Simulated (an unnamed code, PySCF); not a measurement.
# How long does PBE0 take for C3H11OPSi?

C3H11OPSi (SMILES CC[PH](=O)C[SiH3]) has 17 atoms, and is taken here as neutral and with spin multiplicity 1. An NMR calculation at the PBE0/pcSseg-1 level (171 basis functions) finished in 21 s in PySCF, on 1 thread of an Arm Neoverse V1.

Neighbour distances include: P–O 1.47 Å, C–P 1.82 to 1.83 Å, Si–C 1.90 Å, C–C 1.52 Å. Single points, computed with the unnamed code. Each run used 4 threads of an Arm Neoverse V2.
- r²SCAN-D4 (def2-SVP, 147 functions; no search from other starts): energy −826.51210 hartree
- HF (STO-3G, 49 functions): energy −814.88193 hartree

Another geometry was used too. Neighbour distances include: P–O 1.46 Å, C–P 1.81 to 1.83 Å, Si–C 1.90 Å, C–C 1.52 Å. NMR calculation with field gradients, computed with PySCF 2.14.0 (with in-house routines). Settings: pcSseg-1 (171 functions); density fitting. PBE0 took 21 s on 1 thread of an Arm Neoverse V1. Result: mean C shielding 171.0 ppm, mean H shielding 29.23 ppm, HOMO–LUMO gap 8.18 eV.

The r²SCAN-D4/def2-SVP run was launched with `dft run input.yaml --threads 4 --pin off --max-ram 7830MiB --events-out events.jsonl --progress --plain --runs-dir runs`.

Each time is the wall time of a single run on a host shared with other jobs, which makes it rough. The results hold for the settings shown, and need not be converged.
